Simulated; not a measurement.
# AlSi2H7O2ClF at 2 levels of theory: results, times and hardware

AlSi2H7O2ClF has 14 atoms, and is taken here as neutral and with spin multiplicity 1. A geometry optimisation at the B3LYP-D4/6-31G* level (135 basis functions) needed 1.8 min, on 4 threads of an Arm Neoverse V2. Every run below took under five minutes.

Neighbour distances at the start include: Al–Cl 2.09 Å, Si–O 1.65 to 1.66 Å, Al–O 1.68 to 1.75 Å, Si–H 1.49 Å. No bond of normal length joins AlSi2H6O2Cl and HF, which come within 2.20 Å. Geometry optimisation, computed with an electronic-structure code. Settings: 6-31G* (135 functions). B3LYP-D4 took 1.8 min on 4 threads of an Arm Neoverse V2. Result: energy −1536.44134 hartree, dipole 5.96 D.

Neighbour distances at the start include: Al–Cl 2.20 Å, Si–O 1.66 Å, Al–O 1.68 Å, Si–H 1.48 to 1.49 Å. No bond of normal length joins AlSi2H6O2Cl and HF, which come within 2.57 Å. Geometry optimisation, computed with an electronic-structure code. Settings: cc-pVDZ (149 functions). HF took 21 s on 4 threads of an Arm Neoverse V2. Result: energy −1532.81903 hartree, dipole 2.71 D.

The B3LYP-D4/6-31G* run was launched with `dft run input.yaml --threads 4 --pin off --max-ram 5120MiB --backend cpu --events-out ev --progress --plain --runs-dir out`.

Each time is the wall time of a single run on a shared host, where other jobs can slow it. The program was a development build of December 2026, and later builds may differ in speed. Unless noted, its times include a search for a lower state from other starts. Results belong to these settings; their convergence is not shown here.
